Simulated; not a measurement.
# The cost of calculations on CH7SeSn

CH7SeSn (SMILES [SeH2+][CH2][SnH3]) has 10 atoms, and is taken here with a charge of +1 and with spin multiplicity 1. A run at the CCSD(T)/def2-SVP level (107 basis functions) finished in 12 s, on 2 threads of an Intel Xeon at 2.7 GHz. Every run below took under a minute.

Neighbour distances include: Sn–C 2.25 Å, C–Se 1.95 Å, Sn–H 1.70 to 1.71 Å, Se–H 1.48 to 1.49 Å. Single points, computed with an electronic-structure code. Settings: core potential. Each one ran with 2 threads of an Intel Xeon at 2.7 GHz.
- MP2 (def2-TZVPP, 227 functions; 14 frozen orbitals): 6.6 s; energy −2655.64029 hartree, correlation energy −0.79101 hartree
- CCSD(T) (def2-SVP, 107 functions; 14 frozen orbitals): 12 s; energy −2655.06097 hartree, correlation energy −0.56664 hartree

No ratio is drawn from the two times, since the runs differ in settings.

Another geometry was used too. Neighbour distances include: Sn–C 2.26 Å, C–Se 1.93 Å, Sn–H 1.64 to 1.66 Å, Se–H 1.46 Å. Single point, computed with an electronic-structure code. Settings: def2-SVP (107 functions); no search from other starts; core potential. r²SCAN-D4 took 1.7 s on 2 threads of an Intel Xeon at 2.7 GHz. Result: energy −2657.55604 hartree.

The CCSD(T)/def2-SVP run was launched with `dft run input.yaml --threads 2 --pin off --max-ram 4350MiB --events-out events.jsonl --progress --plain --runs-dir runs`.

Times are wall-clock times, each measured once on a host shared with other jobs, which makes it rough. The times of the program are those of a development build of December 2026. Unless noted, its times include a search for a lower state from other starts. The results hold for the settings shown, and need not be converged.
